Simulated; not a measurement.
The cost of calculations on Li3Si

Li3Si has 4 atoms, and is taken here with a charge of +1 and with spin multiplicity 1. A run at the CCSD(T)/def2-TZVPP level (99 basis functions) needed 13 s, on 4 threads of an Intel Xeon at 2.5 GHz, building on an earlier run. Every run below took under a minute.

Neighbour distances: Li–Si 2.39 to 2.49 Å, Li–Li 3.14 Å. Single points, computed with an electronic-structure code. Each run used 4 threads of an Intel Xeon at 2.5 GHz.

Method     Basis                      Energy (hartree)  Correlation energy (hartree)  HOMO–LUMO gap (eV)  Wall time  Notes
PBE-D4     def2-TZVP (79 functions)   −311.60305        –                             0.31                2.1 s      no search from other starts; started from an earlier run
r²SCAN-D4  def2-TZVP (79 functions)   −311.77055        –                             0.53                3.6 s      no search from other starts; started from an earlier run
PBE0-D4    def2-TZVP (79 functions)   −311.64111        –                             1.94                2.8 s
CCSD(T)    def2-TZVPP (99 functions)  −311.32675        −0.25219                      –                   13 s       5 frozen orbitals; no search from other starts; started from an earlier run

No ratio to PBE-D4/def2-TZVP is drawn for r²SCAN-D4/def2-TZVP, PBE0-D4/def2-TZVP or CCSD(T)/def2-TZVPP, because of different settings or a start from an earlier run.

The CCSD(T)/def2-TZVPP run was launched with:
    dft run in.yaml --threads 4 --pin off --events-out ev --progress --plain --max-ram 3916MiB

Times are wall-clock times, each measured once on a shared host, where other jobs can slow it. The times of the program are those of a development build of December 2026. Unless noted, its times include a search for a lower state from other starts. The results hold for the settings shown, and need not be converged.
